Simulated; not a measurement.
# The cost of calculations on CH2OTe

CH2OTe has 5 atoms, and is taken here as neutral and with spin multiplicity 1. A run at the CCSD(T)/def2-TZVPP level (140 basis functions) finished in 25 s, on 2 threads of an Arm Neoverse V2.

Neighbour distances: C–Te 1.87 Å, O–H 0.96 to 0.97 Å. No bond of normal length joins CTe and H2O, which come within 2.15 Å. Single points, computed with an electronic-structure code. Settings: def2-TZVPP (140 functions); core potential. Hardware for each run: 2 threads of an Arm Neoverse V2.
- PBE-D4: 0.95 s; energy −382.35578 hartree
- r²SCAN-D4: 1.9 s; energy −382.52645 hartree
- B3LYP-D4: 1.2 s; energy −382.58224 hartree
- PBE0-D4: 1.3 s; energy −382.36230 hartree, HOMO–LUMO gap 4.85 eV
- ωB97M-V: 4.0 s; energy −382.41272 hartree
- CCSD(T) (6 frozen orbitals): 25 s; energy −381.70665 hartree, correlation energy −0.89113 hartree

On like hardware and at like settings, ωB97M-V took about 2.1 times as long as r²SCAN-D4, and CCSD(T) about 13 times.

The CCSD(T) run was launched with `dft run in.yaml --threads 2 --pin off --events-out ev --progress --plain --max-ram 4352MiB`.

Each time is the wall time of a single run on a host shared with other jobs, which makes it rough. The program was a development build of December 2026, and later builds may differ in speed. Unless noted, its times include a search for a lower state from other starts. The results hold for the settings shown, and need not be converged.
